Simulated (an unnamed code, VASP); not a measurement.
# How long does r²SCAN take for Pd3Hg?

The system is a crystal of composition Pd3Hg. A run at the r²SCAN level (4 atoms, 10×10×10 k mesh) took 2.8 min in VASP, with 1 MPI rank on an AMD EPYC 9R14 (Zen 4).

Starting cell: 4 atoms, space group Pm-3m, edges of 4.019 Å, angles of 90°, 16.23 Å³ per atom. Relaxation of cell and atoms, run with the unnamed code. Settings: plane waves to 420 eV with PAW; a 12×12×12 k mesh; no spin polarisation; PBE. Result: relaxed volume 16.55 Å³/atom, no gap.

Another cell: 4 atoms, space group Pm-3m, edges of 4.123 Å, angles of 90°, 17.52 Å³ per atom. Single point, run with VASP 6.6.1. Settings: plane waves to 520 eV with PAW (Hg, Pd); a 10×10×10 k mesh; no spin polarisation. r²SCAN took 2.8 min with 1 MPI rank on an AMD EPYC 9R14 (Zen 4). Result: no gap, pressure −9.6 GPa.

The time of r²SCAN includes a first step with PBE, which took 35 s.

Each step of the r²SCAN run was launched with `mpirun -np 1 vasp_std > vasp.out`.

Each time is the wall time of a single run on a host shared with other jobs, which makes it rough. Results belong to these settings; their convergence is not shown here.
